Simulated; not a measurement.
# The cost of calculations on C19H15Br

C19H15Br has 35 atoms, and is taken here as neutral and with spin multiplicity 3, which need not be its ground state. A run at the PBE0-D4/def2-TZVP level (727 basis functions) took 35 s, on one NVIDIA H100 GPU and 2 threads of an AMD EPYC 7R13 (Zen 3). Every run below took under a minute.

Neighbour distances: C–Br 2.06 Å, C–C 1.39 to 1.52 Å, C–H 1.09 Å. Single points, computed with an electronic-structure code. Settings: unrestricted; no search from other starts; density fitting. Each run used one NVIDIA H100 GPU and 2 threads of an AMD EPYC 7R13 (Zen 3).
- LDA (def2-mTZVPP, 472 functions): 29 s; energy −3296.99787 hartree
- PBE-D4 (def2-TZVP, 727 functions; started from an earlier run): 44 s; energy −3306.04625 hartree
- PBE0-D4 (def2-TZVP, 727 functions): 35 s; energy −3306.18962 hartree

No ratio to PBE-D4/def2-TZVP is drawn for PBE0-D4/def2-TZVP, since the runs differ in settings. A busy host probably lengthened the runs of LDA/def2-mTZVPP, PBE-D4/def2-TZVP and PBE0-D4/def2-TZVP.

The PBE0-D4/def2-TZVP run was launched with `dft run in.yaml --threads 2 --pin off --events-out ev --progress --plain --max-ram 32768MiB --backend cuda --devices 0, --max-vram 18GiB`.

Times are wall-clock times, each measured once on a host shared with other jobs, which makes it rough. Other jobs may have used the GPU too. The program was a development build of December 2026, and later builds may differ in speed. Results belong to these settings; their convergence is not shown here.
